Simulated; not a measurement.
# What BLYP and CCSD(T) cost for CH4BClSe

CH4BClSe (SMILES C[Se]BCl) has 8 atoms, and is taken here as neutral and with spin multiplicity 1. A run at the CCSD(T)/def2-TZVPP level (208 basis functions) needed 75 s, on 4 threads of an Arm Neoverse V1. Every run below took under five minutes.

Neighbour distances include: C–Se 1.95 Å, B–Se 1.90 Å, B–Cl 1.75 Å, C–H 1.09 Å. Single points, computed with an electronic-structure code. Each run used 4 threads of an Arm Neoverse V1.

| Method | Basis | Energy (hartree) | Correlation energy (hartree) | HOMO–LUMO gap (eV) | Dipole (D) | Wall time | Notes |
| --- | --- | --- | --- | --- | --- | --- | --- |
| BLYP-D4 | def2-TZVPP (208 functions) | −2927.21895 | – | 4.14 | – | 1.6 s |  |
| revPBE-D4 | def2-TZVPP (208 functions) | −2926.92895 | – | 4.18 | – | 1.6 s |  |
| B97M-V | def2-TZVPP (208 functions) | −2926.66736 | – | 4.71 | – | 7.0 s |  |
| r²SCAN-D4 | def2-TZVPP (208 functions) | −2927.12944 | – | 4.64 | 2.34 | 3.8 s | also forces |
| HSE06-D4 | def2-TZVPP (208 functions) | −2926.68687 | – | 5.32 | – | 2.5 s |  |
| PBE0-D4 | def2-TZVPP (208 functions) | −2926.69626 | – | 6.09 | – | 2.4 s |  |
| r²SCAN0-D4 | def2-TZVPP (208 functions) | −2927.11474 | – | 6.40 | – | 3.9 s |  |
| B2PLYP | def2-TZVPP (208 functions) | −2926.63778 | – | – | – | 3.7 s | 16 frozen orbitals |
| MP2 | def2-QZVPP (393 functions) | −2925.46341 | −1.08251 | – | – | 14 s | 16 frozen orbitals |
| RPA@PBE | def2-TZVPP (208 functions) | −2925.47608 | −1.20901 | – | – | 3.4 s | 16 frozen orbitals |
| CCSD(T) | def2-TZVPP (208 functions) | −2925.13224 | −0.81412 | – | – | 75 s | 16 frozen orbitals |

At the same numerical settings on the same kind of machine, B2PLYP/def2-TZVPP took about 2.3 times as long as BLYP-D4/def2-TZVPP, RPA@PBE/def2-TZVPP about 2.1 times and CCSD(T)/def2-TZVPP about 47 times. No ratio to BLYP-D4/def2-TZVPP is drawn for r²SCAN-D4/def2-TZVPP or MP2/def2-QZVPP, since the runs differ in settings.

The CCSD(T)/def2-TZVPP run was launched with `dft run in.yaml --threads 4 --pin off --events-out ev --progress --plain --max-ram 10444MiB`.

Each time is the wall time of a single run on a host shared with other jobs, which makes it rough. The times of the program are those of a development build of December 2026. Unless noted, its times include a search for a lower state from other starts. Results belong to these settings; their convergence is not shown here.
